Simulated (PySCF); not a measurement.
# How long does B3LYP take for CHCeN?

CHCeN has 4 atoms, and is taken here with a charge of +2 and with spin multiplicity 1. A run at the B3LYP level (64 basis functions) needed 1.6 s in PySCF, on 2 threads of an Arm Neoverse V1, building on an earlier run.

Neighbour distances: Ce–N 2.61 Å, C–N 1.15 Å, C–H 1.09 Å. Single points with forces, run with PySCF 2.14.0. Settings: Ce lcecp-0-SVP with ECP48, N def2-SVP, C def2-SVP, H def2-SVP (64 functions); density fitting; 2 f electrons in the core, outside the multiplicity; started from an earlier run. Each one ran with 2 threads of an Arm Neoverse V1.
- M06-L: 2.4 s; energy −119.47592 hartree, HOMO–LUMO gap 7.55 eV
- B3LYP: 1.6 s; energy −119.48817 hartree, HOMO–LUMO gap 8.44 eV

No cost ratio is given, because of a start from an earlier run.

The B3LYP run was launched with `OMP_NUM_THREADS=2 python run.py`.

Each time is the wall time of a single run on a shared host, where other jobs can slow it. Results belong to these settings; their convergence is not shown here.
